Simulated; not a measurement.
# AlSi2H6: results and run times by method

AlSi2H6 has 9 atoms, and is taken here as neutral and with spin multiplicity 2. A run at the r²SCAN-D4/def2-SVP level (84 basis functions) finished in 3.6 s, on 2 threads of an Intel Xeon Platinum 8259CL (Cascade Lake).

Neighbour distances: Al–Si 2.45 to 2.47 Å, Si–H 1.49 to 1.50 Å, Al–H 1.58 to 1.78 Å. Single points, run with an electronic-structure code. Settings: unrestricted. Each one ran with 2 threads of an Intel Xeon Platinum 8259CL (Cascade Lake).

| Method | Basis | Energy (hartree) | Wall time | Notes |
| --- | --- | --- | --- | --- |
| r²SCAN-D4 | def2-SVP (84 functions) | −824.48366 | 3.6 s | no search from other starts |
| HF | STO-3G (33 functions) | −813.46529 | 1.1 s |  |

No ratio is drawn from the two times, since the runs differ in settings.

The r²SCAN-D4/def2-SVP run was launched with `dft run input.yaml --threads 2 --pin off --max-ram 4350MiB --events-out events.jsonl --progress --plain --runs-dir runs`.

Each time is the wall time of a single run on a host shared with other jobs, which makes it rough. The program was a development build of December 2026, and later builds may differ in speed. Unless noted, its times include a search for a lower state from other starts. The results hold for the settings shown, and need not be converged.
